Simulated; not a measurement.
# Timings for CH2AlOS: PBE, CCSD(T) and more

CH2AlOS has 6 atoms, and is taken here with a charge of +1 and with spin multiplicity 1. A run at the CCSD(T)/def2-TZVPP level (174 basis functions) finished in 9.0 s, on 2 threads of an AMD EPYC 9B45 (Zen 5). Every run below took under ten seconds.

Neighbour distances include: C–S 1.67 Å, Al–O 1.79 Å, Al–C 1.88 Å, C–O 1.30 Å. Single points, run with an electronic-structure code. Settings: def2-TZVPP (174 functions). Hardware for each run: 2 threads of an AMD EPYC 9B45 (Zen 5).

| Method | Energy (hartree) | Correlation energy (hartree) | HOMO–LUMO gap (eV) | Wall time | Notes |
| --- | --- | --- | --- | --- | --- |
| PBE-D4 | −754.50294 | – | – | 0.70 s |  |
| r²SCAN-D4 | −754.81698 | – | – | 1.2 s |  |
| B3LYP-D4 | −754.97290 | – | – | 0.95 s |  |
| PBE0-D4 | −754.54972 | – | 5.81 | 0.90 s |  |
| ωB97M-V | −754.85824 | – | – | 2.7 s |  |
| CCSD(T) | −753.80400 | −0.66577 | – | 9.0 s | 12 frozen orbitals |

At the same numerical settings on the same kind of machine, ωB97M-V took about 2.2 times as long as r²SCAN-D4, and CCSD(T) about 7.2 times. No ratio to r²SCAN-D4 is drawn for B3LYP-D4 or PBE0-D4, because of a very short run.

The CCSD(T) run was launched with `dft run in.yaml --threads 2 --pin off --events-out ev --progress --plain --max-ram 4352MiB`.

Times are wall-clock times, each measured once on a host shared with other jobs, which makes it rough. The program was a development build of December 2026, and later builds may differ in speed. Unless noted, its times include a search for a lower state from other starts. Results belong to these settings; their convergence is not shown here.
